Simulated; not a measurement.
# Timings for Ga3Sb2As: PBE, HSE06 and more

The system is a crystal of composition Ga3Sb2As. A run at the HSE06 level (6 atoms, 6×6×6 k mesh) needed 12 min, on 4 threads of an Arm Neoverse V1.

Cell: 6 atoms, space group I-4m2, edges of 9.453 Å, angles of 154.1°, 154.1° and 36.9°, 26.75 Å³ per atom. Single points with forces and stress, computed with an electronic-structure code. Settings: no spin polarisation. Each run used 4 threads of an Arm Neoverse V1.

| Method | Basis | k mesh | Gap (eV) | Pressure (GPa) | Largest force (eV/Å) | Wall time | Notes |
| --- | --- | --- | --- | --- | --- | --- | --- |
| PBE | PAW, 420 eV | 6×6×6 | none | 2.2 | 0.022 | 7.0 s |  |
| r²SCAN | PAW, 500 eV | 8×8×8 | 0.30 | 0.0 | 0.002 | 28 s | also bands on a path |
| HSE06 | PAW, 420 eV | 6×6×6 | 0.64 | 0.3 | 0.016 | 12 min | also bands on a path |

No ratio to PBE is drawn for r²SCAN or HSE06, since the runs differ in settings. HSE06 gives a gap of 0.64 eV where PBE gives none.

Starting cell: 6 atoms, space group I-4m2, edges of 9.576 Å, angles of 154.1°, 154.1° and 36.9°, 27.84 Å³ per atom. Relaxation of cell and atoms, computed with an electronic-structure code. Further output: fields on a grid. Settings: plane waves to 500 eV with PAW; an 8×8×8 k mesh; no spin polarisation. r²SCAN took 2.7 min on 4 threads of an Arm Neoverse V1. Result: relaxed volume 26.75 Å³/atom, gap 0.30 eV.

The HSE06 run was launched with `dft run input.yaml --threads 4 --pin off --max-ram 6451MiB --backend cpu --events-out ev --progress --plain --runs-dir out`.

Times are wall-clock times, each measured once on a shared host, where other jobs can slow it. The times of the program are those of a development build of December 2026. Gaps are read on the k mesh, which can miss the band edges. Results belong to these settings; their convergence is not shown here.
